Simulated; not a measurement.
# Timings for Ta2Si2: PBE, CCSD(T) and more

Ta2Si2 has 4 atoms, and is taken here as neutral and with spin multiplicity 1. A run at the CCSD(T)/def2-TZVPP level (196 basis functions) finished in 2.1 min, on 4 threads of an Arm Neoverse V1, building on an earlier run. Every run below took under five minutes.

Neighbour distances: Ta–Ta 2.25 Å, Ta–Si 2.45 to 2.54 Å, Si–Si 2.24 Å. Single points, run with an electronic-structure code. Settings: no search from other starts; core potential; started from an earlier run. Hardware for each run: 4 threads of an Arm Neoverse V1.

| Method | Basis | Energy (hartree) | Correlation energy (hartree) | HOMO–LUMO gap (eV) | Wall time | Notes |
| --- | --- | --- | --- | --- | --- | --- |
| PBE-D4 | def2-TZVP (154 functions) | −692.67058 | – | 0.68 | 2.2 s |  |
| revPBE-D4 | def2-TZVP (154 functions) | −692.90947 | – | 0.70 | 2.2 s |  |
| r²SCAN-D4 | def2-TZVP (154 functions) | −692.86068 | – | 0.82 | 5.5 s |  |
| B3LYP-D4 | def2-TZVP (154 functions) | −692.93145 | – | 1.67 | 3.3 s |  |
| CAM-B3LYP-D4 | def2-TZVP (154 functions) | −692.70912 | – | 3.74 | 6.0 s |  |
| r²SCANh-D4 | def2-TZVP (154 functions) | −692.80567 | – | 1.32 | 6.0 s |  |
| MP2 | def2-TZVP (154 functions) | −691.42142 | −1.05818 | – | 6.0 s | 10 frozen orbitals |
| RPA@PBE | def2-TZVP (154 functions) | −691.67762 | −1.38960 | – | 14 s | 10 frozen orbitals |
| CCSD(T) | def2-TZVPP (196 functions) | −691.50644 | −1.14024 | – | 2.1 min | 10 frozen orbitals |

No ratio to PBE-D4/def2-TZVP is drawn for the higher levels, because of different settings or a start from an earlier run. The T1 diagnostic reaches 0.082, so coupled cluster is less dependable here than usual.

The CCSD(T)/def2-TZVPP run was launched with `dft run in.yaml --threads 4 --pin off --events-out ev --progress --plain --max-ram 3916MiB`.

Times are wall-clock times, each measured once on a host shared with other jobs, which makes it rough. The times of the program are those of a development build of December 2026. The results hold for the settings shown, and need not be converged.
